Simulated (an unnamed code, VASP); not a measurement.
How long does HSE06 take for SiTe?

The system is a crystal of composition SiTe. A relaxation of cell and atoms at the HSE06 level (2 atoms, 4×4×3 k mesh) took 37 min in VASP, with 1 MPI rank on an Intel Xeon.

Cell: 2 atoms, space group P6/mmm, edges of 3.714, 3.714 and 4.976 Å, angles of 90°, 90° and 120°, 29.73 Å³ per atom. Single points with forces and stress, run with the unnamed code. Settings: no spin polarisation.

Method    Basis        k mesh  Gap (eV)  Pressure (GPa)  Notes
PBE       PAW, 420 eV  6×6×4   none      2.4
r²SCAN    PAW, 500 eV  8×8×6   none      −0.1            also bands on a path and band characters
HF        PAW, 420 eV  4×4×3   none      3.8             also fields on a grid
r²SCAN0   PAW, 500 eV  4×4×3   none      −1.1
r²SCAN50  PAW, 500 eV  4×4×3   none      −2.4
r²SCANh   PAW, 500 eV  4×4×3   none      −0.1

No ratio to PBE is drawn for the higher levels, since the runs differ in hardware and settings.

The starting cell is the same as above. Relaxations of cell and atoms, computed with VASP 6.6.1. Settings: no spin polarisation.

Method  Basis                 k mesh  Relaxed volume (Å³/atom)  Gap (eV)  Wall time  Hardware
PBE     PAW (Si, Te), 600 eV  8×8×6   24.44                     none      5.6 min    1 MPI rank, Intel Xeon Platinum 8259CL (Cascade Lake)
HF      PAW (Si, Te), 500 eV  4×4×3   24.68                     none      31 min     1 MPI rank, AMD EPYC 7R13 (Zen 3)
HSE06   PAW (Si, Te), 500 eV  4×4×3   23.95                     none      37 min     1 MPI rank, Intel Xeon

No ratio to PBE is drawn for HSE06, since the runs differ in hardware and settings. The times of HF and HSE06 include a first relaxation with PBE, which took 55 s and 46 s.

Each step of the HSE06 run was launched with:
    mpirun -np 1 vasp_std > vasp.out

Times are wall-clock times, each measured once on a shared host, where other jobs can slow it. The unnamed code was a development build of December 2026. The 4×4×3 mesh is coarse, and a denser one would cost more. Results belong to these settings; their convergence is not shown here.
